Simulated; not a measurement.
# How long does CCSD(T) take for C4HF?

C4HF (SMILES [CH][C-]1[C][C+]1F) has 6 atoms, and is taken here as neutral and with spin multiplicity 1. A run at the CCSD(T)/def2-TZVP level (161 basis functions) took 32 s, on 2 threads of an Intel Xeon at 2.7 GHz. Every run below took under a minute.

Neighbour distances: C–F 1.30 Å, C–C 1.22 to 1.57 Å, C–H 1.05 Å. Single points, run with an electronic-structure code. Hardware for each run: 2 threads of an Intel Xeon at 2.7 GHz.

| Method | Basis | Energy (hartree) | Wall time | Notes |
| --- | --- | --- | --- | --- |
| r²SCAN-D4 | def2-SVP (75 functions) | −252.28792 | 1.1 s | no search from other starts |
| HF | STO-3G (26 functions) | −247.92121 | 0.16 s |  |

No ratio is drawn from the two times, since the runs differ in settings.

Another geometry was used too. Neighbour distances: C–F 1.28 Å, C–C 1.24 to 1.54 Å, C–H 1.08 Å. Single point, computed with an electronic-structure code. Settings: def2-TZVP (161 functions). CCSD(T) (5 frozen orbitals) took 32 s on 2 threads of an Intel Xeon at 2.7 GHz. Result: energy −252.22307 hartree, correlation energy −0.89446 hartree.

The CCSD(T)/def2-TZVP run was launched with `dft run input.yaml --threads 2 --pin off --max-ram 4350MiB --events-out events.jsonl --progress --plain --runs-dir runs`.

Each time is the wall time of a single run on a host shared with other jobs, which makes it rough. The program was a development build of December 2026, and later builds may differ in speed. Unless noted, its times include a search for a lower state from other starts. Results belong to these settings; their convergence is not shown here.
